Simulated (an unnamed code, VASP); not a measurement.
# How long does HSE06 take for Lu4Y4N8?

The system is an interface cell of composition Lu4Y4N8. A run at the HSE06 level (16 atoms, 6×6×1 k mesh) finished in 29 s in the unnamed code, on one NVIDIA H100 GPU and 2 threads of an AMD EPYC 7R13 (Zen 3).

Cell: 16 atoms, edges of 3.434, 3.434 and 19.061 Å, angles of 90°. Single point, run with the unnamed code. Settings: plane waves to 420 eV with PAW (an earlier set); a 6×6×1 k mesh; no spin polarisation. HSE06 took 29 s on one NVIDIA H100 GPU and 2 threads of an AMD EPYC 7R13 (Zen 3). Result: gap 0.90 eV.

The cell is the same as above. Single point with forces, stress and fields on a grid, computed with VASP 6.6.1. Settings: plane waves to 520 eV with PAW (Lu, N, Y_sv); an 8×8×2 k mesh; no spin polarisation; PBEsol. Result: no gap, largest force 0.041 eV/Å.

Times are wall-clock times, each measured once on a shared host, where other jobs can slow it. Other jobs may have used the GPU too. The unnamed code was a development build of December 2026, and later builds may differ in speed. Gaps lie between the cell's highest filled and lowest empty level on the k mesh. Results belong to these settings; their convergence is not shown here.
